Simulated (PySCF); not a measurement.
# Timings for C8H9BO2: KT2 and PBE0

C8H9BO2 (SMILES COBc1cccc(=O)cc1) has 20 atoms, and is taken here as neutral and with spin multiplicity 1. An NMR calculation at the PBE0/pcSseg-1 level (232 basis functions) finished in 27 s in PySCF, on 2 threads of an Intel Xeon 6975P-C (Granite Rapids). Every run below took under five minutes.

Neighbour distances include: C–O 1.22 to 1.40 Å, B–O 1.34 Å, C–C 1.36 to 1.47 Å, B–C 1.56 Å. NMR calculations, run with PySCF 2.14.0 (with in-house routines). Settings: density fitting. Each one ran with 2 threads of an Intel Xeon 6975P-C (Granite Rapids).
- KT2 (pcSseg-2, 522 functions): 97 s; mean C shielding 44.7 ppm, mean H shielding 25.31 ppm, HOMO–LUMO gap 2.29 eV
- PBE0 (pcSseg-1, 232 functions; also field gradients and a triplet excitation): 27 s; mean C shielding 41.3 ppm, mean H shielding 25.31 ppm, HOMO–LUMO gap 4.31 eV

No ratio is drawn from the two times, since the runs differ in settings.

Each time is the wall time of a single run on a shared host, where other jobs can slow it. Results belong to these settings; their convergence is not shown here.
